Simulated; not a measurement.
# Timings for MgSiNH5: PBE, CCSD(T) and more

MgSiNH5 has 8 atoms, and is taken here as neutral and with spin multiplicity 1. A run at the CCSD(T)/def2-TZVPP level (175 basis functions) finished in 13 s, on 2 threads of an AMD EPYC 9R45 (Zen 5).

Neighbour distances include: Mg–Si 3.09 Å, Si–N 1.70 Å, Mg–N 1.91 Å, Si–H 1.49 to 1.50 Å. Single points, run with an electronic-structure code. Settings: def2-TZVPP (175 functions). Each one ran with 2 threads of an AMD EPYC 9R45 (Zen 5).
- PBE-D4: 0.80 s; energy −547.03403 hartree
- r²SCAN-D4: 1.2 s; energy −547.29831 hartree
- B3LYP-D4: 1.0 s; energy −547.44424 hartree
- PBE0-D4: 0.95 s; energy −547.08871 hartree, HOMO–LUMO gap 6.19 eV
- ωB97M-V: 3.1 s; energy −547.31861 hartree
- CCSD(T) (7 frozen orbitals): 13 s; energy −546.57042 hartree, correlation energy −0.60701 hartree

At the same numerical settings on the same kind of machine, ωB97M-V took about 2.5 times as long as r²SCAN-D4, and CCSD(T) about 10 times. No ratio to r²SCAN-D4 is drawn for PBE0-D4, because of a very short run.

The CCSD(T) run was launched with `dft run in.yaml --threads 2 --pin off --events-out ev --progress --plain --max-ram 4352MiB`.

Times are wall-clock times, each measured once on a host shared with other jobs, which makes it rough. The program was a development build of December 2026, and later builds may differ in speed. Unless noted, its times include a search for a lower state from other starts. Results belong to these settings; their convergence is not shown here.
